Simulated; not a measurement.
# AlSnSiH6: results and run times by method

AlSnSiH6 has 9 atoms, and is taken here as neutral and with spin multiplicity 2. A run at the r²SCAN-D4/def2-SVP level (92 basis functions) finished in 3.9 s, on 2 threads of an Arm Neoverse V2. Every run below took under ten seconds.

Neighbour distances: Sn–Si 2.60 Å, Al–Sn 2.67 Å, Si–H 1.47 to 1.48 Å, Al–H 1.56 to 1.72 Å. Single points, run with an electronic-structure code. Settings: unrestricted. Each run used 2 threads of an Arm Neoverse V2.

| Method | Basis | Energy (hartree) | Wall time | Notes |
| --- | --- | --- | --- | --- |
| r²SCAN-D4 | def2-SVP (92 functions) | −749.62666 | 3.9 s | no search from other starts; core potential |
| HF | STO-3G (51 functions) | −6491.31808 | 1.1 s |  |

No ratio is drawn from the two times, since the runs differ in settings.

The r²SCAN-D4/def2-SVP run was launched with `dft run input.yaml --threads 2 --pin off --max-ram 4350MiB --events-out events.jsonl --progress --plain --runs-dir runs`.

Each time is the wall time of a single run on a shared host, where other jobs can slow it. The times of the program are those of a development build of December 2026. Unless noted, its times include a search for a lower state from other starts. The results hold for the settings shown, and need not be converged.
